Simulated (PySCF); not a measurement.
# C5H3F5 at 2 levels of theory: results, times and hardware

C5H3F5 (SMILES FC=CC=C(F)C(F)(F)F) has 13 atoms, and is taken here as neutral and with spin multiplicity 1. A TDDFT calculation at the PBE0/def2-SVPD level (239 basis functions) took 54 s in PySCF, on 1 thread of an Arm Neoverse V2. Every run below took under a minute.

Neighbour distances: C–F 1.33 to 1.35 Å, C–C 1.33 to 1.51 Å, C–H 1.08 Å. TDDFT calculations with polarisability, computed with PySCF 2.14.0 (with in-house routines). Settings: density fitting.

| Method | Basis | Lowest singlet excitation (eV) | HOMO–LUMO gap (eV) | Wall time | Hardware | Notes |
| --- | --- | --- | --- | --- | --- | --- |
| LC-ωPBE | 6-31G (96 functions) | 6.24 | 10.38 | 9.3 s | 1 thread, Intel Xeon 6975P-C (Granite Rapids) | 6 singlets and 2 triplets; Tamm–Dancoff; continuum solvent, tetrahydrofuran |
| PBE0 | def2-SVPD (239 functions) | 5.55 | 5.65 | 54 s | 1 thread, Arm Neoverse V2 | 6 singlets and 2 triplets; also fields on a grid |

No cost ratio is given, since the runs differ in hardware and settings.

Times are wall-clock times, each measured once on a shared host, where other jobs can slow it. The results hold for the settings shown, and need not be converged.
